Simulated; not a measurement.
# The cost of calculations on CH4CuFSi

CH4CuFSi (SMILES F[SiH2][CH2][Cu]) has 8 atoms, and is taken here as neutral and with spin multiplicity 1. A run at the r²SCAN-D4/def2-SVP level (97 basis functions) needed 6.6 s, on 1 thread of an Intel Xeon at 2.5 GHz (Skylake/Cascade Lake). Every run below took under a minute.

Neighbour distances include: Cu–C 1.96 Å, Si–F 1.62 Å, Si–C 1.88 Å, Si–H 1.46 Å. Single points, computed with an electronic-structure code. Each one ran with 1 thread of an Intel Xeon at 2.5 GHz (Skylake/Cascade Lake).
- r²SCAN-D4 (def2-SVP, 97 functions; no search from other starts): 6.6 s; energy −2069.85634 hartree
- HF (STO-3G, 41 functions): 17 s; energy −2043.70430 hartree

No cost ratio is given, since the runs differ in settings. A busy host probably lengthened the run of HF/STO-3G.

The r²SCAN-D4/def2-SVP run was launched with `dft run input.yaml --threads 1 --pin off --max-ram 2610MiB --events-out events.jsonl --progress --plain --runs-dir runs`.

Each time is the wall time of a single run on a host shared with other jobs, which makes it rough. The program was a development build of December 2026, and later builds may differ in speed. Unless noted, its times include a search for a lower state from other starts. The results hold for the settings shown, and need not be converged.
